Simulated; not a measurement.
# What PBE and r²SCAN cost for TaGe2

The system is a crystal of composition TaGe2. A run at the r²SCAN level (3 atoms, 14×14×14 k mesh) needed 27 s, on 1 thread of an Arm Neoverse V2. Every run below took under a minute.

Cell: 3 atoms, space group I4/mmm, edges of 4.899 Å, angles of 139.4°, 139.4° and 58.8°, 16.46 Å³ per atom. Single points with forces and stress, computed with an electronic-structure code. Settings: a 14×14×14 k mesh; no spin polarisation. Each run used 1 thread of an Arm Neoverse V2.
- PBE (plane waves to 420 eV with PAW; also bands on a path, DOS, Bader charges and populations): 56 s; no gap, pressure 0.0 GPa, largest force 0.001 eV/Å
- r²SCAN (plane waves to 500 eV with PAW): 27 s; no gap, pressure −3.6 GPa, largest force 0.046 eV/Å

No ratio is drawn from the two times, since the runs differ in settings.

The r²SCAN run was launched with `dft run input.yaml --threads 1 --pin off --max-ram 2560MiB --backend cpu --events-out ev --progress --plain --runs-dir out`.

Times are wall-clock times, each measured once on a host shared with other jobs, which makes it rough. The program was a development build of December 2026, and later builds may differ in speed. The results hold for the settings shown, and need not be converged.
